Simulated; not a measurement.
# C3H7NSi: results and run times by method

C3H7NSi (SMILES C#CC(N)[SiH3]) has 12 atoms, and is taken here as neutral and with spin multiplicity 1. A run at the CCSD(T)/def2-SVP level (109 basis functions) took 8.7 s, on 2 threads of an Intel Xeon Platinum 8259CL (Cascade Lake). Every run below took under ten seconds.

Neighbour distances include: Si–C 1.92 Å, C–N 1.47 Å, C–C 1.22 to 1.45 Å, Si–H 1.49 to 1.50 Å. Single points, computed with an electronic-structure code. Hardware for each run: 2 threads of an Intel Xeon Platinum 8259CL (Cascade Lake).

| Method | Basis | Energy (hartree) | Correlation energy (hartree) | Wall time | Notes |
| --- | --- | --- | --- | --- | --- |
| MP2 | def2-TZVPP (264 functions) | −461.86849 | −0.81708 | 7.5 s | 9 frozen orbitals |
| CCSD(T) | def2-SVP (109 functions) | −461.49689 | −0.74416 | 8.7 s | 9 frozen orbitals |

No ratio is drawn from the two times, since the runs differ in settings.

Another geometry was used too. Neighbour distances include: Si–C 1.93 Å, C–N 1.47 Å, C–C 1.20 to 1.45 Å, Si–H 1.46 to 1.47 Å. Single point, run with an electronic-structure code. Settings: def2-SVP (109 functions); no search from other starts. r²SCAN-D4 took 1.8 s on 2 threads of an Intel Xeon Platinum 8259CL (Cascade Lake). Result: energy −462.32557 hartree, HOMO–LUMO gap 5.39 eV.

The CCSD(T)/def2-SVP run was launched with `dft run input.yaml --threads 2 --pin off --max-ram 5220MiB --events-out events.jsonl --progress --plain --runs-dir runs`.

Times are wall-clock times, each measured once on a shared host, where other jobs can slow it. The program was a development build of December 2026, and later builds may differ in speed. Unless noted, its times include a search for a lower state from other starts. Results belong to these settings; their convergence is not shown here.
